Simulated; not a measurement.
# Timings for GaAlSnH3: r²SCAN, CCSD(T) and more

GaAlSnH3 (SMILES [AlH2][Sn][GaH]) has 6 atoms, and is taken here as neutral and with spin multiplicity 2. A run at the CCSD(T)/def2-SVP level (91 basis functions) needed 18 s, on 2 threads of an Intel Xeon 6975P-C (Granite Rapids). Every run below took under a minute.

Neighbour distances: Ga–Sn 2.57 Å, Al–Sn 2.78 Å, Ga–H 1.60 Å, Al–H 1.59 to 1.60 Å. Single points, run with an electronic-structure code. Settings: unrestricted; core potential. Hardware for each run: 2 threads of an Intel Xeon 6975P-C (Granite Rapids).

| Method | Basis | Energy (hartree) | Correlation energy (hartree) | Wall time | Notes |
| --- | --- | --- | --- | --- | --- |
| MP2 | def2-TZVPP (182 functions) | −2380.86207 | −0.60738 | 12 s | 18 frozen orbitals |
| CCSD(T) | def2-SVP (91 functions) | −2380.31710 | −0.40388 | 18 s | 18 frozen orbitals |

No cost ratio is given, since the runs differ in settings.

Another geometry was used too. Neighbour distances: Ga–Sn 2.57 Å, Al–Sn 2.65 Å, Ga–H 1.71 Å, Al–H 1.57 to 1.59 Å. Single point, computed with an electronic-structure code. Settings: def2-SVP (91 functions); unrestricted; no search from other starts; core potential. r²SCAN-D4 took 2.0 s on 2 threads of an Intel Xeon 6975P-C (Granite Rapids). Result: energy −2383.07598 hartree.

The CCSD(T)/def2-SVP run was launched with `dft run input.yaml --threads 2 --pin off --max-ram 4350MiB --events-out events.jsonl --progress --plain --runs-dir runs`.

Times are wall-clock times, each measured once on a shared host, where other jobs can slow it. The program was a development build of December 2026, and later builds may differ in speed. Unless noted, its times include a search for a lower state from other starts. The results hold for the settings shown, and need not be converged.
